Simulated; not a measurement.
# What HF and r²SCAN cost for C2H5F2GaO

C2H5F2GaO (SMILES C[CH](O)[Ga]([F])[F]) has 11 atoms, and is taken here as neutral and with spin multiplicity 1. A run at the r²SCAN-D4/def2-SVP level (127 basis functions) needed 1.4 s, on 2 threads of an Intel Xeon 6975P-C (Granite Rapids). Every run below took under ten seconds.

Neighbour distances include: Ga–F 1.79 to 1.81 Å, Ga–C 2.19 Å, C–O 1.36 Å, C–C 1.51 Å. Single points, computed with an electronic-structure code. Each run used 2 threads of an Intel Xeon 6975P-C (Granite Rapids).

| Method | Basis | Energy (hartree) | HOMO–LUMO gap (eV) | Wall time | Notes |
| --- | --- | --- | --- | --- | --- |
| r²SCAN-D4 | def2-SVP (127 functions) | −2278.35669 | 4.20 | 1.4 s | no search from other starts |
| HF | STO-3G (48 functions) | −2248.47200 | – | 0.26 s |  |

No ratio is drawn from the two times, since the runs differ in settings.

The r²SCAN-D4/def2-SVP run was launched with `dft run input.yaml --threads 2 --pin off --max-ram 6090MiB --events-out events.jsonl --progress --plain --runs-dir runs`.

Each time is the wall time of a single run on a shared host, where other jobs can slow it. The times of the program are those of a development build of December 2026. Unless noted, its times include a search for a lower state from other starts. The results hold for the settings shown, and need not be converged.
